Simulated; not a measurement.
# Timings for C2H11AlSi2: r²SCAN, CCSD(T) and more

C2H11AlSi2 (SMILES [SiH3][CH2][AlH][CH2][SiH3]) has 16 atoms, and is taken here as neutral and with spin multiplicity 1. A run at the CCSD(T)/def2-SVP level (137 basis functions) finished in 19 s, on 2 threads of an Arm Neoverse V2. Every run below took under a minute.

Neighbour distances include: Si–C 1.89 Å, Al–C 1.97 Å, Si–H 1.51 Å, Al–H 1.60 Å. Single points, run with an electronic-structure code. Hardware for each run: 2 threads of an Arm Neoverse V2.

| Method | Basis | Energy (hartree) | Correlation energy (hartree) | Wall time | Notes |
| --- | --- | --- | --- | --- | --- |
| MP2 | def2-TZVPP (342 functions) | −902.68288 | −0.69471 | 12 s | 17 frozen orbitals |
| CCSD(T) | def2-SVP (137 functions) | −902.27396 | −0.66214 | 19 s | 17 frozen orbitals |

No ratio is drawn from the two times, since the runs differ in settings.

Another geometry was used too. Neighbour distances include: Si–C 1.90 Å, Al–C 1.99 Å, Si–H 1.47 Å, Al–H 1.56 Å. Single point, run with an electronic-structure code. Settings: def2-SVP (137 functions); no search from other starts. r²SCAN-D4 took 2.7 s on 2 threads of an Arm Neoverse V2. Result: energy −903.78893 hartree, HOMO–LUMO gap 5.22 eV.

The CCSD(T)/def2-SVP run was launched with `dft run input.yaml --threads 2 --pin off --max-ram 5220MiB --events-out events.jsonl --progress --plain --runs-dir runs`.

Each time is the wall time of a single run on a shared host, where other jobs can slow it. The program was a development build of December 2026, and later builds may differ in speed. Unless noted, its times include a search for a lower state from other starts. The results hold for the settings shown, and need not be converged.
